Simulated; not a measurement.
# The cost of calculations on K2SnF6

The system is a crystal of composition K2SnF6. A relaxation of cell and atoms at the r²SCAN level (9 atoms, 6×6×6 k mesh) took 2.6 min, on 1 thread of an Arm Neoverse V1. Every run below took under five minutes.

Starting cell: 9 atoms, space group P-3m1, edges of 5.995, 5.995 and 4.768 Å, angles of 90°, 90° and 120°, 16.49 Å³ per atom. Relaxations of cell and atoms, computed with an electronic-structure code. Settings: a 6×6×6 k mesh; no spin polarisation.
- PBE (plane waves to 420 eV with PAW): 2.5 min on 1 thread of an Intel Xeon at 2.5 GHz (Skylake/Cascade Lake); relaxed volume 16.66 Å³/atom, gap 5.21 eV
- r²SCAN (plane waves to 500 eV with PAW): 2.6 min on 1 thread of an Arm Neoverse V1; relaxed volume 15.24 Å³/atom, gap 6.43 eV

No ratio is drawn from the two times, since the runs differ in hardware and settings.

The r²SCAN run was launched with `dft run input.yaml --threads 1 --pin off --max-ram 2560MiB --backend cpu --events-out ev --progress --plain --runs-dir out`.

Times are wall-clock times, each measured once on a shared host, where other jobs can slow it. The times of the program are those of a development build of December 2026. Gaps are read on the k mesh, which can miss the band edges. Results belong to these settings; their convergence is not shown here.
